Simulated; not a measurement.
Timings for CH2NS: PBE, CCSD(T) and more

CH2NS has 5 atoms, and is taken here with a charge of −1 and with spin multiplicity 1. A run at the CCSD(T)/def2-TZVPPD level (159 basis functions) needed 18 s, on 2 threads of an Arm Neoverse V2. Every run below took under a minute.

Neighbour distances: N–S 1.70 Å, C–N 1.27 Å, C–H 1.09 to 1.10 Å. Single points, computed with an electronic-structure code. Settings: def2-TZVPPD (159 functions). Hardware for each run: 2 threads of an Arm Neoverse V2.

Method     Energy (hartree)  Correlation energy (hartree)  HOMO–LUMO gap (eV)  Wall time  Notes
PBE-D4     −492.02424        –                             –                   1.1 s
r²SCAN-D4  −492.21830        –                             –                   2.7 s
B3LYP-D4   −492.32929        –                             –                   1.6 s
PBE0-D4    −492.05015        –                             4.12                1.6 s
ωB97M-V    −492.24161        –                             –                   6.0 s
CCSD(T)    −491.63484        −0.60628                      –                   18 s       7 frozen orbitals

On like hardware and at like settings, r²SCAN-D4 took about 2.3 times as long as PBE-D4, ωB97M-V about 5.2 times and CCSD(T) about 16 times. The highest filled level lies above zero in at least one run, where the extra charge is then held only by the finite basis.

The CCSD(T) run was launched with:
    dft run in.yaml --threads 2 --pin off --events-out ev --progress --plain --max-ram 4352MiB

Each time is the wall time of a single run on a host shared with other jobs, which makes it rough. The program was a development build of December 2026, and later builds may differ in speed. Unless noted, its times include a search for a lower state from other starts. The results hold for the settings shown, and need not be converged.
